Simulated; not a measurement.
# Timings for Cd8Sn16Te8: r²SCAN and HSE06

The system is an interface cell of composition Cd8Sn16Te8. A run at the HSE06 level (32 atoms, 4×3×1 k mesh) took 93 s, on one NVIDIA GB300 GPU and 8 threads of an Arm Neoverse V2. Every run below took under five minutes.

Cell: 32 atoms, edges of 4.624, 6.540 and 36.798 Å, angles of 90°. Single points with forces, populations and analysis of states, computed with an electronic-structure code. Settings: a 4×3×1 k mesh; no spin polarisation. Each run used one NVIDIA GB300 GPU and 8 threads of an Arm Neoverse V2.

| Method | Basis | Gap (eV) | Largest force (eV/Å) | Wall time |
| --- | --- | --- | --- | --- |
| r²SCAN | PAW, 500 eV | 0.02 | 0.079 | 6.9 s |
| HSE06 | PAW, 420 eV | 0.12 | 0.153 | 93 s |

No cost ratio is given, since the runs differ in settings.

The HSE06 run was launched with `dft run in.yaml --threads 8 --pin off --max-ram 118750MiB --runs-dir r --events-out ev --progress --plain --backend cuda --devices 0,`.

Times are wall-clock times, each measured once on a host shared with other jobs, which makes it rough. Other jobs may have used the GPU too. The times of the program are those of a development build of December 2026. Gaps lie between the cell's highest filled and lowest empty level on the k mesh. The results hold for the settings shown, and need not be converged.
